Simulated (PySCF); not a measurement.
# What LC-ωPBE and PBE0 cost for C2H8BrGaS

C2H8BrGaS (SMILES C[S+](C)[GaH2-][Br]) has 13 atoms, and is taken here as neutral and with spin multiplicity 1. A TDDFT calculation at the PBE0/def2-SVPD level (210 basis functions) needed 61 s in PySCF, on 1 thread of an Intel Xeon at 2.7 GHz. Every run below took under five minutes.

Neighbour distances include: Ga–Br 2.29 Å, Ga–S 2.54 Å, C–S 1.82 Å, Ga–H 1.55 Å. TDDFT calculations with polarisability, run with PySCF 2.14.0 (with in-house routines). Settings: density fitting.

| Method | Basis | Lowest singlet excitation (eV) | HOMO–LUMO gap (eV) | Wall time | Hardware | Notes |
| --- | --- | --- | --- | --- | --- | --- |
| LC-ωPBE | cc-pVDZ (140 functions) | 7.07 | 12.67 | 28 s | 1 thread, Intel Xeon Platinum 8259CL (Cascade Lake) | 1 singlet and 2 triplets; Tamm–Dancoff; continuum solvent, methanol |
| PBE0 | def2-SVPD (210 functions) | 6.08 | 7.23 | 61 s | 1 thread, Intel Xeon at 2.7 GHz | 6 singlets and 2 triplets |

No ratio is drawn from the two times, since the runs differ in hardware and settings.

Times are wall-clock times, each measured once on a shared host, where other jobs can slow it. Results belong to these settings; their convergence is not shown here.
